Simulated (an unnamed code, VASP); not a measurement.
# How long does HSE06 take for CaO?

The system is a slab of composition CaO. A run at the HSE06 level (2 atoms, 6×6×1 k mesh) needed 17 s in the unnamed code, on one NVIDIA H100 GPU and 2 threads of an AMD EPYC 7R13 (Zen 3).

Cell: 2 atoms, edges of 3.760, 3.760 and 24.600 Å, angles of 90°, 90° and 120°. Single points with forces, stress and bands on a path, computed with the unnamed code. Settings: no spin polarisation.

| Method | Basis | k mesh | Gap (eV) | Wall time | Hardware | Notes |
| --- | --- | --- | --- | --- | --- | --- |
| PBE | PAW, 420 eV | 12×12×1 | 2.57 | 5.2 s | 2 threads, AMD EPYC 7R13 (Zen 3) | also fields on a grid |
| r²SCAN | PAW, 500 eV | 12×12×1 | 3.10 | 8.7 s | 2 threads, AMD EPYC 7R13 (Zen 3) |  |
| HF | PAW, 420 eV | 6×6×1 | 9.35 | 24 s | 1 × NVIDIA H100 + 2 threads, AMD EPYC 7R13 (Zen 3) |  |
| HSE06 | PAW, 420 eV | 6×6×1 | 3.83 | 17 s | 1 × NVIDIA H100 + 2 threads, AMD EPYC 7R13 (Zen 3) |  |
| PBE0 | PAW, 420 eV | 6×6×1 | 4.55 | 13 s | 1 × NVIDIA H100 + 2 threads, AMD EPYC 7R13 (Zen 3) |  |

No ratio to PBE is drawn for r²SCAN, HSE06 or PBE0, since the runs differ in hardware or settings.

Another structure of this composition, at the start: 2 atoms, edges of 3.773, 3.773 and 24.600 Å, angles of 90°, 90° and 120°. Relaxations of the atoms and part of the cell, computed with the unnamed code. Further output: fields on a grid. Settings: a 12×12×1 k mesh; no spin polarisation. Hardware for each run: one NVIDIA H100 GPU and 2 threads of an AMD EPYC 7R13 (Zen 3).

| Method | Basis | Gap (eV) | Wall time |
| --- | --- | --- | --- |
| PBEsol | PAW, 420 eV | 2.70 | 5.4 s |
| r²SCAN | PAW, 500 eV | 3.10 | 5.6 s |

No cost ratio is given, since the runs differ in settings.

Cell: 2 atoms, edges of 3.760, 3.760 and 24.600 Å, angles of 90°, 90° and 120°. Single points with forces and stress, computed with VASP 6.6.1. Settings: no spin polarisation. Each run used 1 MPI rank on an Intel Xeon.

| Method | Basis | k mesh | Gap (eV) |
| --- | --- | --- | --- |
| PBE | PAW (Ca_sv, O), 520 eV | 12×12×1 | 2.56 |
| r²SCAN | PAW (Ca_sv, O), 580 eV | 12×12×1 | 3.08 |
| HF | PAW (Ca_sv, O), 520 eV | 6×6×1 | 9.22 |
| PBE0 | PAW (Ca_sv, O), 520 eV | 6×6×1 | 4.52 |

r²SCAN, HF and PBE0 include a first step with PBE.

The starting cell is the same as just above. Relaxation of the atoms and part of the cell, computed with the unnamed code. Further output: fields on a grid. Settings: plane waves to 420 eV with PAW; a 6×6×1 k mesh; no spin polarisation. HSE06 took 49 s on one NVIDIA H100 GPU and 2 threads of an AMD EPYC 7R13 (Zen 3). Result: gap 3.83 eV.

Each step of the PBE0 (VASP) run was launched with `mpirun -np 1 vasp_std > vasp.out`.

Each time is the wall time of a single run on a shared host, where other jobs can slow it. Other jobs may have used the GPU too. The times of the unnamed code are those of a development build of December 2026. Gaps lie between the cell's highest filled and lowest empty level on the k mesh. Results belong to these settings; their convergence is not shown here.
